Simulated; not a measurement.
# Timings for B3SiN3H7Cl: r²SCAN, CCSD(T) and more

B3SiN3H7Cl (SMILES [SiH3]B1NBNB(Cl)N1) has 15 atoms, and is taken here as neutral and with spin multiplicity 1. A run at the CCSD(T)/def2-SVP level (155 basis functions) took 1.9 min, on 2 threads of an Intel Xeon at 2.5 GHz (Skylake/Cascade Lake). Every run below took under five minutes.

Neighbour distances include: B–Cl 1.78 Å, B–Si 2.03 Å, B–N 1.42 to 1.43 Å, Si–H 1.50 Å. Single points, computed with an electronic-structure code. Each run used 2 threads of an Intel Xeon at 2.5 GHz (Skylake/Cascade Lake).
- MP2 (def2-TZVPP, 368 functions; 16 frozen orbitals): 47 s; energy −991.54203 hartree, correlation energy −1.20860 hartree
- CCSD(T) (def2-SVP, 155 functions; 16 frozen orbitals): 1.9 min; energy −990.87659 hartree, correlation energy −1.06689 hartree

No ratio is drawn from the two times, since the runs differ in settings.

Another geometry was used too. Neighbour distances include: B–Cl 1.75 Å, B–Si 1.96 Å, B–N 1.41 to 1.43 Å, Si–H 1.47 Å. Single point, run with an electronic-structure code. Settings: def2-SVP (155 functions); no search from other starts. r²SCAN-D4 took 8.4 s on 2 threads of an Intel Xeon at 2.5 GHz (Skylake/Cascade Lake). Result: energy −992.40095 hartree, HOMO–LUMO gap 5.93 eV.

The CCSD(T)/def2-SVP run was launched with `dft run input.yaml --threads 2 --pin off --max-ram 5220MiB --events-out events.jsonl --progress --plain --runs-dir runs`.

Times are wall-clock times, each measured once on a shared host, where other jobs can slow it. The program was a development build of December 2026, and later builds may differ in speed. Unless noted, its times include a search for a lower state from other starts. The results hold for the settings shown, and need not be converged.
